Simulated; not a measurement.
# Ge6 at 6 levels of theory: results, times and hardware

Ge6 has 6 atoms, and is taken here as neutral and with spin multiplicity 1. A run at the MP2/def2-TZVP level (288 basis functions) needed 21 s, on 4 threads of an Arm Neoverse V2, building on an earlier run. Every run below took under a minute.

Neighbour distances: Ge–Ge 2.37 to 2.67 Å. Single points, computed with an electronic-structure code. Settings: def2-TZVP (288 functions); no search from other starts; started from an earlier run. Each one ran with 4 threads of an Arm Neoverse V2.

| Method | Energy (hartree) | Correlation energy (hartree) | HOMO–LUMO gap (eV) | Dipole (D) | Wall time | Notes |
| --- | --- | --- | --- | --- | --- | --- |
| PBE-D4 | −12460.26973 | – | 1.51 | 0.05 | 6.5 s | also forces |
| B97M-V | −12459.74014 | – | 1.64 | – | 22 s |  |
| r²SCAN-D4 | −12462.05598 | – | 1.68 | – | 13 s |  |
| BHLYP-D4 | −12461.97698 | – | 3.95 | – | 16 s |  |
| PBE0-D4 | −12460.55012 | – | 2.75 | – | 20 s |  |
| MP2 | −12453.66972 | −1.46771 | – | – | 21 s | 54 frozen orbitals |

No ratio to PBE-D4 is drawn for the higher levels, since the runs differ in settings.

The MP2 run was launched with `dft run in.yaml --threads 4 --pin off --events-out ev --progress --plain --max-ram 4787MiB`.

Times are wall-clock times, each measured once on a host shared with other jobs, which makes it rough. The times of the program are those of a development build of December 2026. The results hold for the settings shown, and need not be converged.
